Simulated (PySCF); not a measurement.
# C7H12N2 at 2 levels of theory: results, times and hardware

C7H12N2 (SMILES C=CN1CCCN1C=C) has 21 atoms, and is taken here as neutral and with spin multiplicity 1. An NMR calculation at the PBE0/pcSseg-1 level (213 basis functions) finished in 28 s in PySCF, on 1 thread of an Intel Xeon 6975P-C (Granite Rapids). Every run below took under a minute.

Neighbour distances: N–N 1.40 Å, C–N 1.38 to 1.46 Å, C–C 1.34 to 1.53 Å, C–H 1.09 to 1.11 Å. NMR calculations, computed with PySCF 2.14.0 (with in-house routines). Settings: pcSseg-1 (213 functions); density fitting. Each one ran with 1 thread of an Intel Xeon 6975P-C (Granite Rapids).

| Method | Mean C shielding (ppm) | Mean H shielding (ppm) | HOMO–LUMO gap (eV) | Wall time | Notes |
| --- | --- | --- | --- | --- | --- |
| KT2 | 101.8 | 27.57 | 4.35 | 44 s |  |
| PBE0 | 98.2 | 27.49 | 6.44 | 28 s | continuum solvent, methanol |

No ratio is drawn from the two times, since the runs differ in settings.

Times are wall-clock times, each measured once on a host shared with other jobs, which makes it rough. The results hold for the settings shown, and need not be converged.
